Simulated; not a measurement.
# Timings for CH5AlBCaCl: HF and r²SCAN

CH5AlBCaCl has 10 atoms, and is taken here as neutral and with spin multiplicity 1. A run at the r²SCAN-D4/def2-SVP level (113 basis functions) needed 3.3 s, on 2 threads of an Arm Neoverse V1. Every run below took under ten seconds.

Neighbour distances include: Ca–Cl 3.36 Å, Ca–Al 2.66 Å, Al–Cl 2.08 Å, Ca–B 3.19 Å. Single points, computed with an electronic-structure code. Each one ran with 2 threads of an Arm Neoverse V1.
- r²SCAN-D4 (def2-SVP, 113 functions; no search from other starts): 3.3 s; energy −1445.71435 hartree
- HF (STO-3G, 46 functions): 0.28 s; energy −1428.31418 hartree

No cost ratio is given, since the runs differ in settings.

The r²SCAN-D4/def2-SVP run was launched with `dft run input.yaml --threads 2 --pin off --max-ram 4350MiB --events-out events.jsonl --progress --plain --runs-dir runs`.

Each time is the wall time of a single run on a shared host, where other jobs can slow it. The program was a development build of December 2026, and later builds may differ in speed. Unless noted, its times include a search for a lower state from other starts. Results belong to these settings; their convergence is not shown here.
